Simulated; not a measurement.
The cost of calculations on Mg3O3

Mg3O3 has 6 atoms, and is taken here with a charge of +1 and with spin multiplicity 2. A run at the CCSD(T)/def2-SVP level (96 basis functions) finished in 36 s, on 4 threads of an AMD EPYC 7B13 (Zen 3), building on an earlier run. Every run below took under a minute.

Neighbour distances: Mg–Mg 3.52 Å, Mg–O 1.78 to 1.95 Å, O–O 1.61 Å. Single points, computed with an electronic-structure code. Settings: unrestricted; no search from other starts; started from an earlier run. Each one ran with 4 threads of an AMD EPYC 7B13 (Zen 3).

Method     Basis                      Energy (hartree)  Correlation energy (hartree)  Wall time  Notes
LDA        def2-TZVP (189 functions)  −821.41555        –                             1.7 s
BLYP-D4    def2-TZVP (189 functions)  −825.86168        –                             4.3 s
B97M-V     def2-TZVP (189 functions)  −825.63457        –                             8.5 s
r²SCAN-D4  def2-TZVP (189 functions)  −825.65829        –                             5.5 s
PBE0-D4    def2-TZVP (189 functions)  −825.26940        –                             8.0 s
MP2        def2-TZVP (189 functions)  −824.57762        −1.24131                      4.5 s      6 frozen orbitals
CCSD(T)    def2-SVP (96 functions)    −823.50984        −0.66405                      36 s       6 frozen orbitals

No ratio to LDA/def2-TZVP is drawn for the higher levels, because of different settings or a start from an earlier run. ⟨S²⟩ of the unrestricted determinant reaches 1.09, against 0.75 for a pure spin state.

The CCSD(T)/def2-SVP run was launched with:
    dft run in.yaml --threads 4 --pin off --events-out ev --progress --plain --max-ram 4787MiB

Each time is the wall time of a single run on a shared host, where other jobs can slow it. The program was a development build of December 2026, and later builds may differ in speed. The results hold for the settings shown, and need not be converged.
